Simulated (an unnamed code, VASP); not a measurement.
# What PBE and HSE06 cost for Li2

The system is a wire of composition Li2. A run at the HSE06 level (2 atoms, 1×1×12 k mesh) finished in 9.2 min in VASP, with 1 MPI rank on an Intel Xeon Platinum 8375C (Ice Lake).

Cell: 2 atoms, edges of 9.000, 9.300 and 6.011 Å, angles of 90°. Single point with forces, stress and populations, run with VASP 6.6.1. Settings: plane waves to 650 eV with PAW (Li_sv); a 1×1×12 k mesh; spin-polarised. HSE06 took 9.2 min with 1 MPI rank on an Intel Xeon Platinum 8375C (Ice Lake). Result: net moment 0.16 μB.

The time of HSE06 includes a first step with PBE, which took 3.4 min.

Another structure of this composition, at the start: 2 atoms, edges of 9.000, 9.300 and 5.498 Å, angles of 90°. Relaxation of the atoms and part of the cell, computed with the unnamed code. Further output: populations and fields on a grid. Settings: plane waves to 420 eV with PAW; a 1×1×12 k mesh; spin-polarised; PBE. Result: gap 1.07 eV.

Each step of the HSE06 run was launched with `mpirun -np 1 vasp_std > vasp.out`.

Each time is the wall time of a single run on a host shared with other jobs, which makes it rough. Gaps lie between the cell's highest filled and lowest empty level on the k mesh. Some runs may not have reached the lowest state. Results belong to these settings; their convergence is not shown here.
